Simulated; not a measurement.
# BaI2 at 2 levels of theory: results, times and hardware

The system is a crystal of composition BaI2. A relaxation of cell and atoms at the r²SCAN+rVV10 level (6 atoms, 4×4×4 k mesh) took 79 s, on 2 threads of an AMD EPYC 7R13 (Zen 3). Every run below took under five minutes.

Starting cell: 6 atoms, space group I4/mcm, edges of 6.919 Å, angles of 111.8°, 111.8° and 105°, 42.30 Å³ per atom. Relaxation of cell and atoms, computed with an electronic-structure code. Further output: fields on a grid. Settings: plane waves to 500 eV with PAW; a 4×4×4 k mesh; no spin polarisation. r²SCAN+rVV10 took 79 s on 2 threads of an AMD EPYC 7R13 (Zen 3). Result: relaxed volume 43.56 Å³/atom, gap 2.37 eV.

Starting cell: 12 atoms, space group P1, edges of 13.786, 6.907 and 6.890 Å, angles of 110.4°, 111.9° and 105.3°, 42.41 Å³ per atom. Relaxation of cell and atoms, run with an electronic-structure code. Settings: plane waves to 420 eV with PAW; a 4×4×4 k mesh; no spin polarisation. PBEsol took 53 s on one NVIDIA H100 GPU and 2 threads of an AMD EPYC 7R13 (Zen 3). Result: relaxed volume 42.29 Å³/atom, gap 1.90 eV.

The r²SCAN+rVV10 run was launched with `dft run input.yaml --threads 2 --pin off --max-ram 20275MiB --backend cpu --events-out ev --progress --plain --runs-dir out`.

Each time is the wall time of a single run on a shared host, where other jobs can slow it. Other jobs may have used the GPU too. The program was a development build of December 2026, and later builds may differ in speed. Gaps are read on the k mesh, which can miss the band edges. Results belong to these settings; their convergence is not shown here.
